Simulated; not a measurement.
# Timings for C4H4Cl2F6O2Si: ωB97 and ωB97M-V

C4H4Cl2F6O2Si (SMILES FC(F)(F)CO[Si](Cl)(Cl)OCC(F)(F)F) has 19 atoms, and is taken here as neutral and with spin multiplicity 3, which need not be its ground state. A run at the ωB97M-V/6-31++G** level (306 basis functions) took 22 s, on one NVIDIA H100 GPU and 11 threads of an AMD EPYC 7R13 (Zen 3). Every run below took under a minute.

Neighbour distances include: Si–Cl 2.02 Å, Si–O 1.62 Å, C–F 1.33 to 1.34 Å, C–O 1.40 Å. Single point with forces, computed with an electronic-structure code. Settings: 6-31++G** (306 functions); unrestricted; scalar-relativistic. ωB97M-V took 22 s on one NVIDIA H100 GPU and 11 threads of an AMD EPYC 7R13 (Zen 3). Result: energy −2117.53507 hartree, dipole 1.00 D.

Another geometry was used too. Neighbour distances include: Si–Cl 1.96 to 1.97 Å, Si–O 1.47 to 1.62 Å, C–F 1.23 to 1.52 Å, C–O 1.32 to 1.38 Å. The geometry need not be a minimum. Single point with forces, computed with an electronic-structure code. Settings: 6-31G* (230 functions); unrestricted; no search from other starts; density fitting. ωB97 took 11 s on 11 threads of an AMD EPYC 7R13 (Zen 3). Result: energy −2113.76719 hartree, dipole 2.37 D.

The ωB97M-V/6-31++G** run was launched with `dft run in.yaml --threads 11 --pin off --events-out ev --progress --plain --max-ram 174080MiB --backend cuda --devices 0, --max-vram 75GiB`.

Times are wall-clock times, each measured once on a host shared with other jobs, which makes it rough. The program was a development build of December 2026, and later builds may differ in speed. Unless noted, its times include a search for a lower state from other starts. The results hold for the settings shown, and need not be converged.
